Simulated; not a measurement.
# How long does CCSD(T) take for ZnGaGeH3?

ZnGaGeH3 (SMILES [ZnH][GeH2][Ga]) has 6 atoms, and is taken here as neutral and with spin multiplicity 1. A run at the CCSD(T)/def2-TZVP level (162 basis functions) finished in 2.0 min, on 2 threads of an Arm Neoverse V2. Every run below took under five minutes.

Neighbour distances: Ga–Ge 2.49 Å, Zn–Ge 2.40 Å, Ge–H 1.64 Å, Zn–H 1.55 Å. Single points, run with an electronic-structure code. Hardware for each run: 2 threads of an Arm Neoverse V2.

| Method | Basis | Energy (hartree) | Correlation energy (hartree) | HOMO–LUMO gap (eV) | Dipole (D) | Wall time | Notes |
| --- | --- | --- | --- | --- | --- | --- | --- |
| PBE0 | def2-TZVPD (186 functions) | −5782.27139 | – | 4.33 | 0.81 | 9.9 s | also forces |
| CCSD(T) | def2-TZVP (162 functions) | −5779.23299 | −1.10789 | – | – | 2.0 min | 23 frozen orbitals |

No cost ratio is given, since the runs differ in settings.

Another geometry was used too. Neighbour distances: Ga–Ge 2.57 Å, Zn–Ge 2.42 Å, Ge–H 1.68 to 1.69 Å, Zn–H 1.61 Å. Single point, run with an electronic-structure code. Settings: def2-SVP (110 functions); no search from other starts. r²SCAN-D4 took 2.6 s on 2 threads of an Arm Neoverse V2. Result: energy −5782.23377 hartree, HOMO–LUMO gap 3.03 eV.

The CCSD(T)/def2-TZVP run was launched with `dft run input.yaml --threads 2 --pin off --max-ram 4350MiB --events-out events.jsonl --progress --plain --runs-dir runs`.

Times are wall-clock times, each measured once on a shared host, where other jobs can slow it. The program was a development build of December 2026, and later builds may differ in speed. Unless noted, its times include a search for a lower state from other starts. Results belong to these settings; their convergence is not shown here.
